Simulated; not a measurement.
# How long does CCSD(T) take for CH5AlN?

CH5AlN has 8 atoms, and is taken here as neutral and with spin multiplicity 2. A run at the CCSD(T)/def2-SVP level (71 basis functions) finished in 6.6 s, on 1 thread of an Arm Neoverse V2.

Neighbour distances: Al–N 1.78 Å, Al–C 1.98 Å, N–H 1.01 to 1.02 Å, C–H 1.10 Å. Single points, computed with an electronic-structure code. Settings: def2-SVP (71 functions); unrestricted. Hardware for each run: 1 thread of an Arm Neoverse V2.

| Method | Energy (hartree) | Correlation energy (hartree) | Wall time | Notes |
| --- | --- | --- | --- | --- |
| PBE | −337.87716 | – | 2.4 s |  |
| HF | −337.00601 | – | 0.78 s |  |
| B3LYP | −338.16718 | – | 3.3 s |  |
| MP2 | −337.37433 | −0.36832 | 0.80 s | 7 frozen orbitals |
| CCSD(T) | −337.41889 | −0.41288 | 6.6 s | 7 frozen orbitals |

No ratio to PBE is drawn for B3LYP, MP2 or CCSD(T), because of different settings or searches for a lower state. MP2 gives 89 % of the correlation energy of CCSD(T).

The CCSD(T) run was launched with `dft run run.yaml --threads 1 --pin off --max-ram 3480MiB --events-out events.jsonl --progress --plain --runs-dir runs`.

Each time is the wall time of a single run on a host shared with other jobs, which makes it rough. The times of the program are those of a development build of December 2026. Unless noted, its times include a search for a lower state from other starts. Results belong to these settings; their convergence is not shown here.
